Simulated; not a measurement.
# The cost of calculations on CH2BF2O

CH2BF2O (SMILES O[CH+]B(F)F) has 7 atoms, and is taken here with a charge of +1 and with spin multiplicity 1. A run at the MP2/def2-TZVPP level (183 basis functions) finished in 10 s, on 1 thread of an AMD EPYC (Zen 3). Every run below took under a minute.

Neighbour distances include: C–O 1.25 Å, B–F 1.29 Å, B–C 1.64 Å, O–H 0.98 Å. Single points, run with an electronic-structure code. Each run used 1 thread of an AMD EPYC (Zen 3).
- PBE0 (def2-TZVPD, 212 functions; also forces): 18 s; energy −338.63935 hartree, HOMO–LUMO gap 6.64 eV
- MP2 (def2-TZVPP, 183 functions; 5 frozen orbitals): 10 s; energy −338.37152 hartree, correlation energy −0.95130 hartree
- CCSD(T) (def2-SVP, 80 functions; 5 frozen orbitals): 16 s; energy −337.78475 hartree, correlation energy −0.78248 hartree

No ratio to PBE0/def2-TZVPD is drawn for MP2/def2-TZVPP or CCSD(T)/def2-SVP, since the runs differ in settings.

Another geometry was used too. Neighbour distances include: C–O 1.23 Å, B–F 1.28 Å, B–C 1.66 Å, O–H 0.99 Å. Single point, run with an electronic-structure code. Settings: def2-SVP (80 functions); no search from other starts. r²SCAN-D4 took 3.9 s on 1 thread of an AMD EPYC (Zen 3). Result: energy −338.42017 hartree, HOMO–LUMO gap 4.25 eV.

The MP2/def2-TZVPP run was launched with `dft run input.yaml --threads 1 --pin off --max-ram 2610MiB --events-out events.jsonl --progress --plain --runs-dir runs`.

Times are wall-clock times, each measured once on a host shared with other jobs, which makes it rough. The program was a development build of December 2026, and later builds may differ in speed. Unless noted, its times include a search for a lower state from other starts. The results hold for the settings shown, and need not be converged.
